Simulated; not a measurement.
# How long does CCSD(T) take for CH10NPSi2?

CH10NPSi2 (SMILES CN([SiH3])[SiH2]P) has 15 atoms, and is taken here as neutral and with spin multiplicity 1. A run at the CCSD(T)/def2-SVP level (132 basis functions) finished in 15 s, on 2 threads of an Intel Xeon at 2.7 GHz. Every run below took under a minute.

Neighbour distances include: Si–P 2.28 Å, Si–N 1.75 Å, C–N 1.47 Å, P–H 1.43 Å. Single points, computed with an electronic-structure code. Each one ran with 2 threads of an Intel Xeon at 2.7 GHz.

| Method | Basis | Energy (hartree) | Correlation energy (hartree) | Wall time | Notes |
| --- | --- | --- | --- | --- | --- |
| MP2 | def2-TZVPP (328 functions) | −1017.65312 | −0.80019 | 14 s | 17 frozen orbitals |
| CCSD(T) | def2-SVP (132 functions) | −1017.15692 | −0.74028 | 15 s | 17 frozen orbitals |

No cost ratio is given, since the runs differ in settings.

Another geometry was used too. Neighbour distances include: Si–P 2.24 Å, Si–N 1.73 to 1.74 Å, C–N 1.45 Å, P–H 1.38 Å. Single point, computed with an electronic-structure code. Settings: def2-SVP (132 functions); no search from other starts. r²SCAN-D4 took 2.3 s on 2 threads of an Intel Xeon at 2.7 GHz. Result: energy −1018.73326 hartree.

The CCSD(T)/def2-SVP run was launched with `dft run input.yaml --threads 2 --pin off --max-ram 5220MiB --events-out events.jsonl --progress --plain --runs-dir runs`.

Times are wall-clock times, each measured once on a shared host, where other jobs can slow it. The program was a development build of December 2026, and later builds may differ in speed. Unless noted, its times include a search for a lower state from other starts. The results hold for the settings shown, and need not be converged.
